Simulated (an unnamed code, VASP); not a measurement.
# What r²SCAN cost for WCl4

The system is a crystal of composition WCl4. A relaxation of cell and atoms at the r²SCAN+rVV10 level (10 atoms, 4×4×4 k mesh) finished in 2.2 min in the unnamed code, on 4 threads of an Arm Neoverse V1.

Starting cell: 10 atoms, space group P2_1/c, edges of 6.413, 5.539 and 6.702 Å, angles of 90°, 90.6° and 90°, 23.81 Å³ per atom. Relaxation of cell and atoms, run with the unnamed code. Settings: plane waves to 500 eV with PAW; a 4×4×4 k mesh; no spin polarisation. r²SCAN+rVV10 took 2.2 min on 4 threads of an Arm Neoverse V1. Result: relaxed volume 22.76 Å³/atom, no gap.

The cell is the same as at the start above. Single point with forces and stress, run with VASP 6.6.1. Settings: plane waves to 500 eV with PAW (Cl, W_sv); a 4×4×4 k mesh; no spin polarisation; PBEsol. Result: no gap, pressure 0.0 GPa, largest force 0.018 eV/Å.

A busy host probably lengthened the run of PBEsol.

The r²SCAN+rVV10 run was launched with `dft run input.yaml --threads 4 --pin off --max-ram 4608MiB --backend cpu --events-out ev --progress --plain --runs-dir out`.

Times are wall-clock times, each measured once on a host shared with other jobs, which makes it rough. The times of the unnamed code are those of a development build of December 2026. The results hold for the settings shown, and need not be converged.
